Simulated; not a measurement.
# How long does r²SCAN take for CH3ClFSi2?

CH3ClFSi2 (SMILES C=[Si][SiH](F)Cl) has 8 atoms, and is taken here as neutral and with spin multiplicity 2. A run at the r²SCAN-D4/def2-SVP level (97 basis functions) took 4.2 s, on 2 threads of an Intel Xeon Platinum 8259CL (Cascade Lake).

Neighbour distances include: Si–Cl 2.06 Å, Si–Si 2.29 Å, Si–F 1.62 Å, Si–C 1.78 Å. Single points, run with an electronic-structure code. Settings: unrestricted. Hardware for each run: 2 threads of an Intel Xeon Platinum 8259CL (Cascade Lake).

| Method | Basis | Energy (hartree) | Wall time | Notes |
| --- | --- | --- | --- | --- |
| r²SCAN-D4 | def2-SVP (97 functions) | −1178.35959 | 4.2 s | no search from other starts |
| HF | STO-3G (40 functions) | −1162.94574 | 0.71 s |  |

No ratio is drawn from the two times, since the runs differ in settings. ⟨S²⟩ of the unrestricted determinant reaches 1.19, against 0.75 for a pure spin state.

The r²SCAN-D4/def2-SVP run was launched with `dft run input.yaml --threads 2 --pin off --max-ram 4350MiB --events-out events.jsonl --progress --plain --runs-dir runs`.

Each time is the wall time of a single run on a shared host, where other jobs can slow it. The program was a development build of December 2026, and later builds may differ in speed. Unless noted, its times include a search for a lower state from other starts. Results belong to these settings; their convergence is not shown here.
